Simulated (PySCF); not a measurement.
# What revPBE and PBE0 cost for C11H8OS

C11H8OS (SMILES O=C(c1ccccc1)c1cccs1) has 21 atoms, and is taken here as neutral and with spin multiplicity 1. An NMR calculation at the PBE0/6-31G* level (202 basis functions) took 60 s in PySCF, on 1 thread of an Intel Xeon Platinum 8259CL (Cascade Lake). Every run below took under five minutes.

Neighbour distances: C–S 1.71 to 1.74 Å, C–O 1.22 Å, C–C 1.36 to 1.49 Å, C–H 1.07 to 1.08 Å. NMR calculation, computed with PySCF 2.14.0 (with in-house routines). Settings: 6-31G* (202 functions); density fitting. PBE0 took 60 s on 1 thread of an Intel Xeon Platinum 8259CL (Cascade Lake). Result: mean C shielding 63.9 ppm, mean H shielding 24.84 ppm, HOMO–LUMO gap 5.25 eV.

Another geometry was used too. Neighbour distances: C–S 1.71 to 1.73 Å, C–O 1.21 Å, C–C 1.37 to 1.49 Å, C–H 1.08 Å. NMR calculation, run with PySCF 2.14.0 (with in-house routines). Settings: 6-31G* (202 functions); density fitting. revPBE took 1.8 min on 1 thread of an Intel Xeon Platinum 8259CL (Cascade Lake). Result: mean C shielding 64.3 ppm, mean H shielding 24.95 ppm, HOMO–LUMO gap 2.99 eV.

Times are wall-clock times, each measured once on a shared host, where other jobs can slow it. Results belong to these settings; their convergence is not shown here.
